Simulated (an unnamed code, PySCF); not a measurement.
# How long does PBE0 take for C4H7NO?

C4H7NO (SMILES O=CNC1CC1) has 13 atoms, and is taken here as neutral and with spin multiplicity 1. An NMR calculation at the PBE0/pcSseg-1 level (137 basis functions) needed 18 s in PySCF, on 1 thread of an Arm Neoverse N1.

Neighbour distances include: C–O 1.21 Å, C–N 1.35 to 1.43 Å, C–C 1.50 Å, N–H 1.01 Å. Single points, run with the unnamed code. Each one ran with 2 threads of an Intel Xeon at 2.7 GHz.
- r²SCAN-D4 (def2-SVP, 119 functions; no search from other starts): energy −286.21393 hartree
- HF (STO-3G, 37 functions): energy −281.20811 hartree

Another geometry was used too. Neighbour distances include: C–O 1.20 Å, C–N 1.35 to 1.43 Å, C–C 1.49 to 1.51 Å, N–H 1.01 Å. NMR calculation, run with PySCF 2.14.0 (with in-house routines). Settings: pcSseg-1 (137 functions); density fitting. PBE0 took 18 s on 1 thread of an Arm Neoverse N1. Result: mean C shielding 135.9 ppm, mean H shielding 29.17 ppm, HOMO–LUMO gap 8.00 eV.

The r²SCAN-D4/def2-SVP run was launched with `dft run input.yaml --threads 2 --pin off --max-ram 4350MiB --events-out events.jsonl --progress --plain --runs-dir runs`.

Each time is the wall time of a single run on a host shared with other jobs, which makes it rough. The results hold for the settings shown, and need not be converged.
